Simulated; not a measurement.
The cost of calculations on Zr3SbF3

The system is a crystal of composition Zr3SbF3. A run at the r²SCAN level (7 atoms, 8×8×6 k mesh) took 4.3 min, on 1 thread of an Arm Neoverse N1.

Cell: 7 atoms, space group Cm, edges of 5.122, 5.122 and 5.371 Å, angles of 109.8°, 109.8° and 74.5°, 17.55 Å³ per atom. Single points with forces and stress, run with an electronic-structure code. Settings: an 8×8×6 k mesh; no spin polarisation. Each one ran with 1 thread of an Arm Neoverse N1.

Method  Basis        Gap (eV)  Pressure (GPa)  Largest force (eV/Å)  Wall time  Notes
PBE     PAW, 420 eV  none      0.0             0.007                 9.8 min    also bands on a path, DOS, Bader charges, populations and fields on a grid
r²SCAN  PAW, 500 eV  none      −1.6            0.159                 4.3 min

No ratio is drawn from the two times, since the runs differ in settings.

The r²SCAN run was launched with:
    dft run input.yaml --threads 1 --pin off --max-ram 2560MiB --backend cpu --events-out ev --progress --plain --runs-dir out

Each time is the wall time of a single run on a shared host, where other jobs can slow it. The program was a development build of December 2026, and later builds may differ in speed. Results belong to these settings; their convergence is not shown here.
